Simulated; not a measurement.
Timings for C3H10InN: LDA, CCSD(T) and more

C3H10InN (SMILES CC(C)[NH][InH2]) has 15 atoms, and is taken here as neutral and with spin multiplicity 1. A run at the CCSD(T)/def2-SVP level (132 basis functions) finished in 26 s, on 4 threads of an Arm Neoverse V1. Every run below took under a minute.

Neighbour distances include: In–N 2.02 Å, C–N 1.45 Å, C–C 1.51 to 1.52 Å, In–H 1.71 to 1.72 Å. Single points, run with an electronic-structure code. Settings: core potential. Each run used 4 threads of an Arm Neoverse V1.

Method     Basis                       Energy (hartree)  Correlation energy (hartree)  HOMO–LUMO gap (eV)  Dipole (D)  Wall time  Notes
LDA        def2-TZVPP (314 functions)  −363.35657        –                             3.38                –           2.3 s
BLYP-D4    def2-TZVPP (314 functions)  −365.15463        –                             3.36                –           4.4 s
B97M-V     def2-TZVPP (314 functions)  −365.27537        –                             3.68                –           18 s
r²SCAN-D4  def2-TZVPP (314 functions)  −365.23924        –                             3.86                0.76        9.0 s      also forces
BHLYP-D4   def2-TZVPP (314 functions)  −365.09295        –                             6.99                –           6.0 s
HSE06-D4   def2-TZVPP (314 functions)  −365.05455        –                             4.50                –           6.5 s
PBE0-D4    def2-TZVPP (314 functions)  −365.06762        –                             5.25                –           6.0 s
PBE-QIDH   def2-TZVPP (314 functions)  −364.83274        –                             –                   –           12 s       8 frozen orbitals
MP2        def2-TZVPP (314 functions)  −364.17435        −1.04675                      –                   –           8.0 s      8 frozen orbitals
RPA@PBE    def2-TZVPP (314 functions)  −364.74844        −1.68639                      –                   –           15 s       8 frozen orbitals
CCSD(T)    def2-SVP (132 functions)    −363.72047        −0.79481                      –                   –           26 s       8 frozen orbitals

At the same numerical settings on the same kind of machine, PBE-QIDH/def2-TZVPP took about 5.3 times as long as LDA/def2-TZVPP, MP2/def2-TZVPP about 3.5 times and RPA@PBE/def2-TZVPP about 6.4 times. No ratio to LDA/def2-TZVPP is drawn for r²SCAN-D4/def2-TZVPP or CCSD(T)/def2-SVP, since the runs differ in settings.

The CCSD(T)/def2-SVP run was launched with:
    dft run in.yaml --threads 4 --pin off --events-out ev --progress --plain --max-ram 11315MiB

Each time is the wall time of a single run on a host shared with other jobs, which makes it rough. The program was a development build of December 2026, and later builds may differ in speed. Unless noted, its times include a search for a lower state from other starts. Results belong to these settings; their convergence is not shown here.
